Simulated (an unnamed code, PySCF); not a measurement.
# What r²SCAN cost for C3H10O2Si

C3H10O2Si (SMILES CCCO[SiH2]O) has 16 atoms, and is taken here as neutral and with spin multiplicity 1. An NMR calculation at the PBE0/pcSseg-1 level (159 basis functions) finished in PySCF, on 1 thread of an AMD EPYC.

Neighbour distances include: Si–O 1.62 to 1.63 Å, C–O 1.40 Å, C–C 1.52 to 1.53 Å, Si–H 1.46 Å. Single points, run with the unnamed code. Each run used 2 threads of an Intel Xeon at 2.5 GHz (Skylake/Cascade Lake).

| Method | Basis | Energy (hartree) | Wall time | Notes |
| --- | --- | --- | --- | --- |
| r²SCAN-D4 | def2-SVP (138 functions) | −559.87307 | 7.5 s | no search from other starts |
| HF | STO-3G (44 functions) | −551.36561 | 1.5 s |  |

No ratio is drawn from the two times, since the runs differ in settings.

Neighbour distances include: Si–O 1.62 to 1.63 Å, C–O 1.40 Å, C–C 1.52 to 1.53 Å, Si–H 1.46 Å. NMR calculation, run with PySCF 2.14.0 (with in-house routines). Settings: pcSseg-1 (159 functions); density fitting; PBE0. Result: mean C shielding 150.8 ppm, mean H shielding 29.19 ppm, HOMO–LUMO gap 9.02 eV.

The r²SCAN-D4/def2-SVP run was launched with `dft run input.yaml --threads 2 --pin off --max-ram 4350MiB --events-out events.jsonl --progress --plain --runs-dir runs`.

Times are wall-clock times, each measured once on a host shared with other jobs, which makes it rough. The unnamed code was a development build of December 2026, and later builds may differ in speed. Unless noted, its times include a search for a lower state from other starts. Results belong to these settings; their convergence is not shown here.
